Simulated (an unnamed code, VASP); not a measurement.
# What HSE06 cost for Cd6Si6P11H

The system is a supercell of composition Cd6Si6P11H. A run at the HSE06 level (24 atoms, 1×1×1 shifted k mesh) finished in 5.9 s in the unnamed code, on one NVIDIA H100 GPU and 4 threads of an AMD EPYC 7R13 (Zen 3).

Cell: 24 atoms, edges of 6.595, 6.595 and 19.786 Å, angles of 129.3°, 129.3° and 74.5°, 20.91 Å³ per atom. Single point with forces, populations and analysis of states, run with the unnamed code. Settings: plane waves to 420 eV with PAW; a 1×1×1 shifted k mesh; no spin polarisation; symmetry off. HSE06 took 5.9 s on one NVIDIA H100 GPU and 4 threads of an AMD EPYC 7R13 (Zen 3). Result: largest force 0.371 eV/Å.

At one k point in this cell, the results of HSE06 may be off.

The cell is the same as above. Single point with forces and stress, run with VASP 6.6.1. Settings: plane waves to 400 eV with PAW (Cd, H, P, Si); a 1×1×1 shifted k mesh; no spin polarisation; symmetry off; PBEsol with 1 MPI rank on an Intel Xeon Platinum 8481C (Sapphire Rapids). Result: pressure −0.4 GPa, largest force 0.039 eV/Å.

The HSE06 run was launched with `dft run in.yaml --threads 4 --pin off --max-ram 42750MiB --runs-dir r --events-out ev --progress --plain --backend cuda --devices 0, --max-vram 37GiB`.

Each time is the wall time of a single run on a shared host, where other jobs can slow it. Other jobs may have used the GPU too. The times of the unnamed code are those of a development build of December 2026. The 1×1×1 mesh is coarse, and a denser one would cost more. Results belong to these settings; their convergence is not shown here.
